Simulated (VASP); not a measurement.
# What PBE and r²SCAN cost for BaHgI4

The system is a periodic cell of composition BaHgI4. A run at the r²SCAN level (6 atoms, 6×6×6 k mesh) finished in 35 min in VASP, with 1 MPI rank on an Intel Xeon.

Cell: 6 atoms, edges of 7.897, 7.880 and 6.905 Å, angles of 64.2°, 63.9° and 51.9°, 49.23 Å³ per atom. Single points with forces and stress, computed with VASP 6.6.1. Settings: a 6×6×6 k mesh; no spin polarisation. Each run used 1 MPI rank on an Intel Xeon.

| Method | Basis | Gap (eV) | Pressure (GPa) | Largest force (eV/Å) | Wall time |
| --- | --- | --- | --- | --- | --- |
| PBE | PAW (Ba_sv, Hg, I), 500 eV | 1.22 | 0.2 | 0.007 | 6.5 min |
| r²SCAN | PAW (Ba_sv, Hg, I), 550 eV | 1.55 | −0.3 | 0.160 | 35 min |

No ratio is drawn from the two times, since the runs differ in settings. The time of r²SCAN includes a first step with PBE, which took 9.9 min.

Each step of the r²SCAN run was launched with `mpirun -np 1 vasp_std > vasp.out`.

Times are wall-clock times, each measured once on a shared host, where other jobs can slow it. Gaps are read on the k mesh, which can miss the band edges. Results belong to these settings; their convergence is not shown here.
